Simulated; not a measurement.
# Timings for C5H10ClF: HF and r²SCAN

C5H10ClF (SMILES CC(C)CC(F)Cl) has 17 atoms, and is taken here as neutral and with spin multiplicity 1. A run at the r²SCAN-D4/def2-SVP level (152 basis functions) took 1.9 s, on 4 threads of an Arm Neoverse V2. Every run below took under ten seconds.

Neighbour distances: C–Cl 1.79 Å, C–F 1.36 Å, C–C 1.52 to 1.53 Å, C–H 1.09 Å. Single points, computed with an electronic-structure code. Each one ran with 4 threads of an Arm Neoverse V2.
- r²SCAN-D4 (def2-SVP, 152 functions; no search from other starts): 1.9 s; energy −756.04282 hartree
- HF (STO-3G, 49 functions): 0.18 s; energy −745.49493 hartree

No ratio is drawn from the two times, since the runs differ in settings.

The r²SCAN-D4/def2-SVP run was launched with `dft run input.yaml --threads 4 --pin off --max-ram 7830MiB --events-out events.jsonl --progress --plain --runs-dir runs`.

Times are wall-clock times, each measured once on a host shared with other jobs, which makes it rough. The program was a development build of December 2026, and later builds may differ in speed. Unless noted, its times include a search for a lower state from other starts. Results belong to these settings; their convergence is not shown here.
